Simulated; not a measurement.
# How long does PBE0 take for As2S3?

As2S3 has 5 atoms, and is taken here as neutral and with spin multiplicity 5, which need not be its ground state. A run at the PBE0-D4/def2-TZVP level (207 basis functions) needed 9.5 s, on 4 threads of an Arm Neoverse V1, building on an earlier run.

Neighbour distances: As–S 2.21 to 2.33 Å, S–S 1.98 Å. Single points, computed with an electronic-structure code. Settings: unrestricted; no search from other starts. Each run used 4 threads of an Arm Neoverse V1.
- PBE-D4 (def2-TZVP, 207 functions; started from an earlier run): 4.4 s; energy −5665.20503 hartree
- r²SCAN-D4 (def2-TZVP, 207 functions; started from an earlier run): 12 s; energy −5666.26818 hartree
- HF (6-31G, 93 functions): 1.9 s; energy −5660.13846 hartree
- CAM-B3LYP-D4 (def2-TZVP, 207 functions; started from an earlier run): 12 s; energy −5666.62905 hartree
- PBE0-D4 (def2-TZVP, 207 functions; started from an earlier run): 9.5 s; energy −5665.41201 hartree
- r²SCANh-D4 (def2-TZVP, 207 functions; started from an earlier run): 15 s; energy −5666.24887 hartree

No ratio to PBE-D4/def2-TZVP is drawn for the higher levels, because of a start from an earlier run.

The PBE0-D4/def2-TZVP run was launched with `dft run in.yaml --threads 4 --pin off --events-out ev --progress --plain --max-ram 4787MiB`.

Times are wall-clock times, each measured once on a host shared with other jobs, which makes it rough. The times of the program are those of a development build of December 2026. The results hold for the settings shown, and need not be converged.
